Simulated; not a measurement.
# Ge4H10ClF: results and run times by method

Ge4H10ClF has 16 atoms, and is taken here as neutral and with spin multiplicity 1. A run at the CCSD(T)/def2-TZVPP level (405 basis functions) took 27 s, on one NVIDIA H100 GPU and 4 threads of an AMD EPYC 7R13 (Zen 3). Every run below took under a minute.

Neighbour distances include: Ge–Ge 2.43 to 2.44 Å, Ge–Cl 2.18 Å, Ge–F 1.77 Å, Ge–H 1.53 to 1.54 Å. No bond of normal length joins Ge4H8ClF and H2, which come within 2.48 Å. The geometry need not be a minimum. Single points, run with an electronic-structure code.

| Method | Basis | Energy (hartree) | Correlation energy (hartree) | HOMO–LUMO gap (eV) | Wall time | Hardware | Notes |
| --- | --- | --- | --- | --- | --- | --- | --- |
| BLYP-D4 | def2-TZVPP (405 functions) | −8874.42392 | – | – | 1.9 s | 1 × NVIDIA H100 + 4 threads, AMD EPYC 7R13 (Zen 3) |  |
| PBE-D4 | def2-TZVPP (405 functions) | −8872.65650 | – | – | 2.1 s | 1 × NVIDIA H100 + 4 threads, AMD EPYC 7R13 (Zen 3) |  |
| B97M-V | def2-TZVPP (405 functions) | −8872.50558 | – | – | 2.8 s | 1 × NVIDIA H100 + 4 threads, AMD EPYC 7R13 (Zen 3) |  |
| r²SCAN-D4 | def2-TZVPP (405 functions) | −8874.10364 | – | – | 2.4 s | 1 × NVIDIA H100 + 4 threads, AMD EPYC 7R13 (Zen 3) |  |
| HF | STO-3G (96 functions) | −8765.59526 | – | – | 0.91 s | 4 threads, AMD EPYC 7R13 (Zen 3) |  |
| B3LYP-D4 | def2-TZVPP (405 functions) | −8874.44527 | – | – | 1.9 s | 1 × NVIDIA H100 + 4 threads, AMD EPYC 7R13 (Zen 3) |  |
| PBE0-D4 | def2-TZVPP (405 functions) | −8872.91881 | – | 6.50 | 3.2 s | 1 × NVIDIA H100 + 4 threads, AMD EPYC 7R13 (Zen 3) |  |
| ωB97M-V | def2-TZVPP (405 functions) | −8873.65985 | – | – | 3.4 s | 1 × NVIDIA H100 + 4 threads, AMD EPYC 7R13 (Zen 3) |  |
| B2PLYP | def2-TZVPP (405 functions) | −8872.53676 | – | – | 3.6 s | 1 × NVIDIA H100 + 4 threads, AMD EPYC 7R13 (Zen 3) | 42 frozen orbitals |
| MP2 | def2-QZVPP (783 functions) | −8869.15460 | −2.60893 | – | 7.5 s | 1 × NVIDIA H100 + 4 threads, AMD EPYC 7R13 (Zen 3) | 42 frozen orbitals |
| RPA@PBE | def2-TZVPP (405 functions) | −8868.63567 | −2.41972 | – | 3.7 s | 1 × NVIDIA H100 + 4 threads, AMD EPYC 7R13 (Zen 3) | 42 frozen orbitals |
| CCSD(T) | def2-TZVPP (405 functions) | −8867.97691 | −1.61727 | – | 27 s | 1 × NVIDIA H100 + 4 threads, AMD EPYC 7R13 (Zen 3) | 42 frozen orbitals |

No ratio to PBE-D4/def2-TZVPP is drawn for the higher levels, because of different settings or a GPU on a shared host.

The CCSD(T)/def2-TZVPP run was launched with `dft run in.yaml --threads 4 --pin off --events-out ev --progress --plain --max-ram 41984MiB --backend cuda --devices 0, --max-vram 37GiB`.

Times are wall-clock times, each measured once on a shared host, where other jobs can slow it. Other jobs may have used the GPU too. The times of the program are those of a development build of December 2026. Unless noted, its times include a search for a lower state from other starts. The results hold for the settings shown, and need not be converged.
